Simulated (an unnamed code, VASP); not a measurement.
# How long does HSE06 take for SrCd2Ge2?

The system is a crystal of composition SrCd2Ge2. A run at the HSE06 level (5 atoms, 3×3×3 k mesh) needed 30 min in VASP, with 1 MPI rank on an Intel Xeon Platinum 8375C (Ice Lake).

Starting cell: 5 atoms, space group I4/mmm, edges of 6.649 Å, angles of 139.9°, 139.9° and 58°, 24.18 Å³ per atom. Relaxations of cell and atoms, computed with the unnamed code. Settings: no spin polarisation.
- PBE (plane waves to 420 eV with PAW (an earlier set); 8×8×8 mesh): relaxed volume 24.71 Å³/atom, no gap
- PBEsol (plane waves to 420 eV with PAW (an earlier set); 8×8×8 mesh): relaxed volume 23.24 Å³/atom, no gap
- r²SCAN (plane waves to 500 eV with PAW (an earlier set); 8×8×8 mesh): relaxed volume 23.92 Å³/atom, no gap
- r²SCAN (plane waves to 500 eV with PAW; 12×12×12 mesh; also fields on a grid): relaxed volume 23.93 Å³/atom, no gap

No ratio to PBE is drawn for r²SCAN (8×8×8 mesh) or r²SCAN (12×12×12 mesh), since the runs differ in hardware or settings.

Another cell: 5 atoms, space group I4/mmm, edges of 4.551, 4.551 and 6.428 Å, angles of 69.3°, 69.3° and 90°, 23.05 Å³ per atom. Single point with forces and stress, computed with VASP 6.6.1. Settings: plane waves to 410 eV with PAW (Cd, Ge_d, Sr_sv); a 3×3×3 k mesh; no spin polarisation. HSE06 took 30 min with 1 MPI rank on an Intel Xeon Platinum 8375C (Ice Lake). Result: no gap, pressure 2.1 GPa, largest force 0.628 eV/Å.

The forces show that the atoms are well away from equilibrium. The time of HSE06 includes a first step with PBE, which took 16 s.

Each step of the HSE06 run was launched with `mpirun -np 1 vasp_std > vasp.out`.

Times are wall-clock times, each measured once on a host shared with other jobs, which makes it rough. The 3×3×3 mesh is coarse, and a denser one would cost more. The results hold for the settings shown, and need not be converged.
